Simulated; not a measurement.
How long does CCSD(T) take for LiAlHCl?

LiAlHCl has 4 atoms, and is taken here as neutral and with spin multiplicity 1. A run at the CCSD(T)/def2-TZVPP level (117 basis functions) needed 2.8 s, on 2 threads of an Arm Neoverse V2. Every run below took under ten seconds.

Neighbour distances: Al–Cl 2.14 Å, Li–Al 2.44 Å, Al–H 1.85 Å, Li–H 1.69 Å. Single points, computed with an electronic-structure code. Settings: def2-TZVPP (117 functions). Each one ran with 2 threads of an Arm Neoverse V2.

Method     Energy (hartree)  Correlation energy (hartree)  HOMO–LUMO gap (eV)  Wall time  Notes
PBE-D4     −710.46394        –                             –                   0.75 s
r²SCAN-D4  −710.74688        –                             –                   1.7 s
B3LYP-D4   −710.86377        –                             –                   1.0 s
PBE0-D4    −710.52750        –                             3.56                0.90 s
ωB97M-V    −710.76286        –                             –                   3.9 s
CCSD(T)    −709.86843        −0.35609                      –                   2.8 s      10 frozen orbitals

With matching settings and hardware, ωB97M-V took about 2.3 times as long as r²SCAN-D4, and CCSD(T) about 1.7 times. No ratio to r²SCAN-D4 is drawn for PBE0-D4, because of a very short run.

The CCSD(T) run was launched with:
    dft run in.yaml --threads 2 --pin off --events-out ev --progress --plain --max-ram 4352MiB

Times are wall-clock times, each measured once on a shared host, where other jobs can slow it. The times of the program are those of a development build of December 2026. Unless noted, its times include a search for a lower state from other starts. The results hold for the settings shown, and need not be converged.
